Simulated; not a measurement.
# The cost of calculations on Ga2H6O2

Ga2H6O2 has 10 atoms, and is taken here as neutral and with spin multiplicity 1. A run at the CCSD(T)/def2-TZVP level (194 basis functions) finished in 2.8 min, on 2 threads of an Arm Neoverse V2, building on an earlier run. Every run below took under five minutes.

Neighbour distances: Ga–O 1.97 Å, Ga–H 1.58 Å, O–H 0.97 Å. Single points, computed with an electronic-structure code. Settings: no search from other starts. Each one ran with 2 threads of an Arm Neoverse V2.

| Method | Basis | Energy (hartree) | Correlation energy (hartree) | HOMO–LUMO gap (eV) | Dipole (D) | Wall time | Notes |
| --- | --- | --- | --- | --- | --- | --- | --- |
| LDA | def2-TZVP (194 functions) | −3996.74056 | – | 4.74 | – | 1.8 s | started from an earlier run |
| PBE-D4 | def2-TZVP (194 functions) | −4003.16466 | – | 4.94 | 0.01 | 3.9 s | started from an earlier run; also forces |
| B97M-V | def2-TZVP (194 functions) | −4003.14153 | – | 5.53 | – | 14 s | started from an earlier run |
| r²SCAN-D4 | def2-TZVP (194 functions) | −4003.82677 | – | 5.70 | – | 7.0 s | started from an earlier run |
| HF | STO-3G (52 functions) | −3953.04459 | – | 14.06 | – | 0.30 s |  |
| PBE0-D4 | def2-TZVP (194 functions) | −4003.25026 | – | 7.08 | – | 5.5 s | started from an earlier run |
| r²SCAN0-D4 | def2-TZVP (194 functions) | −4003.75247 | – | 7.56 | – | 9.5 s | started from an earlier run |
| ωB97M-V | def2-TZVP (194 functions) | −4003.65212 | – | 10.85 | – | 17 s | started from an earlier run |
| PBE-QIDH | def2-TZVP (194 functions) | −4002.55297 | – | – | – | 8.5 s | 20 frozen orbitals; started from an earlier run |
| RPA@PBE | def2-TZVP (194 functions) | −4001.26973 | −1.47893 | – | – | 8.0 s | 20 frozen orbitals; started from an earlier run |
| CCSD(T) | def2-TZVP (194 functions) | −4000.87739 | −0.99753 | – | – | 2.8 min | 20 frozen orbitals; started from an earlier run |

No ratio to PBE-D4/def2-TZVP is drawn for the higher levels, since the runs differ in settings.

The CCSD(T)/def2-TZVP run was launched with `dft run in.yaml --threads 2 --pin off --events-out ev --progress --plain --max-ram 4352MiB`.

Times are wall-clock times, each measured once on a shared host, where other jobs can slow it. The program was a development build of December 2026, and later builds may differ in speed. The results hold for the settings shown, and need not be converged.
